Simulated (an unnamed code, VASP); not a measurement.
# How long does r²SCAN take for Hf2Ge?

The system is a crystal of composition Hf2Ge. A relaxation of cell and atoms at the r²SCAN level (3 atoms, 8×8×8 k mesh) took 47 s in the unnamed code, on 2 threads of an Arm Neoverse V1, building on an earlier run.

Starting cell: 3 atoms, space group Fm-3m, edges of 4.727 Å, angles of 60°, 24.90 Å³ per atom. Relaxation of cell and atoms, run with the unnamed code. Further output: DOS, Bader charges, populations and fields on a grid. Settings: plane waves to 500 eV with PAW; an 8×8×8 k mesh; no spin polarisation; started from an earlier run. r²SCAN took 47 s on 2 threads of an Arm Neoverse V1. Result: relaxed volume 21.26 Å³/atom, no gap.

Starting cell: 3 atoms, space group Fm-3m, edges of 4.688 Å, angles of 60°, 24.28 Å³ per atom. Relaxation of cell and atoms, computed with VASP 6.6.1. Settings: plane waves to 500 eV with PAW (Ge_d, Hf_pv); a 4×4×4 k mesh; no spin polarisation. PBE result: relaxed volume 21.54 Å³/atom, no gap.

The r²SCAN run was launched with `dft run input.yaml --threads 2 --pin off --max-ram 3584MiB --backend cpu --events-out ev --progress --plain --runs-dir out`.

Times are wall-clock times, each measured once on a shared host, where other jobs can slow it. The unnamed code was a development build of December 2026, and later builds may differ in speed. Results belong to these settings; their convergence is not shown here.
